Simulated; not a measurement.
# CH5GaSi2: results and run times by method

CH5GaSi2 has 9 atoms, and is taken here as neutral and with spin multiplicity 1. A run at the r²SCAN-D4/def2-SVP level (107 basis functions) took 1.4 s, on 2 threads of an Intel Xeon Platinum 8488C (Sapphire Rapids).

Neighbour distances: Ga–Si 2.59 Å, Si–C 1.79 to 1.86 Å, Si–H 1.46 to 1.57 Å, C–H 1.09 Å. No bond of normal length joins CH4GaSi2 and H, which come within 2.18 Å. Single points, run with an electronic-structure code. Each run used 2 threads of an Intel Xeon Platinum 8488C (Sapphire Rapids).

| Method | Basis | Energy (hartree) | HOMO–LUMO gap (eV) | Wall time | Notes |
| --- | --- | --- | --- | --- | --- |
| r²SCAN-D4 | def2-SVP (107 functions) | −2544.25007 | 1.42 | 1.4 s | no search from other starts |
| HF | STO-3G (46 functions) | −2512.05019 | – | 1.6 s |  |

No ratio is drawn from the two times, since the runs differ in settings.

The r²SCAN-D4/def2-SVP run was launched with `dft run input.yaml --threads 2 --pin off --max-ram 4350MiB --events-out events.jsonl --progress --plain --runs-dir runs`.

Each time is the wall time of a single run on a shared host, where other jobs can slow it. The times of the program are those of a development build of December 2026. Unless noted, its times include a search for a lower state from other starts. The results hold for the settings shown, and need not be converged.
